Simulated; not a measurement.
# C2H9FSi2 at 2 levels of theory: results, times and hardware

C2H9FSi2 has 14 atoms, and is taken here with a charge of +1 and with spin multiplicity 2. A run at the PBE-QIDH/def2-TZVPP level (303 basis functions) finished in 29 s, on 4 threads of an Arm Neoverse V1.

Neighbour distances include: Si–C 1.88 to 1.89 Å, C–F 1.39 Å, C–C 1.51 Å, Si–H 1.48 to 1.49 Å. Single points, run with an electronic-structure code. Settings: unrestricted. Each one ran with 4 threads of an Arm Neoverse V1.
- PBEsol-D3(BJ)-ATM (x2c-TZVPPall, 303 functions; also forces): 23 s; energy −759.23632 hartree
- PBE-QIDH (def2-TZVPP, 303 functions; 13 frozen orbitals): 29 s; energy −759.49893 hartree

No cost ratio is given, since the runs differ in settings.

The PBE-QIDH/def2-TZVPP run was launched with `dft run in.yaml --threads 4 --pin off --events-out ev --progress --plain --max-ram 10444MiB`.

Each time is the wall time of a single run on a shared host, where other jobs can slow it. The program was a development build of December 2026, and later builds may differ in speed. Unless noted, its times include a search for a lower state from other starts. The results hold for the settings shown, and need not be converged.
